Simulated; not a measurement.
CH4BSi: results and run times by method

CH4BSi has 7 atoms, and is taken here as neutral and with spin multiplicity 2. A run at the CCSD(T)/def2-TZVPP level (160 basis functions) finished in 49 s, on 2 threads of an Intel Xeon Platinum 8488C (Sapphire Rapids). Every run below took under a minute.

Neighbour distances include: Si–C 2.03 Å, B–Si 1.92 Å, B–C 1.49 Å, Si–H 1.50 Å. Single points, computed with an electronic-structure code. Settings: def2-TZVPP (160 functions); unrestricted. Hardware for each run: 2 threads of an Intel Xeon Platinum 8488C (Sapphire Rapids).

Method     Energy (hartree)  Correlation energy (hartree)  Wall time  Notes
PBE-D4     −354.52359        –                             2.6 s
r²SCAN-D4  −354.69886        –                             4.5 s
B3LYP-D4   −354.80090        –                             3.7 s
PBE0-D4    −354.56102        –                             4.5 s
ωB97M-V    −354.70063        –                             9.5 s
CCSD(T)    −354.15256        −0.42635                      49 s       7 frozen orbitals

No ratio to PBE-D4 is drawn for the higher levels, because of different settings or searches for a lower state.

The CCSD(T) run was launched with:
    dft run in.yaml --threads 2 --pin off --events-out ev --progress --plain --max-ram 4352MiB

Times are wall-clock times, each measured once on a host shared with other jobs, which makes it rough. The program was a development build of December 2026, and later builds may differ in speed. Unless noted, its times include a search for a lower state from other starts. The results hold for the settings shown, and need not be converged.
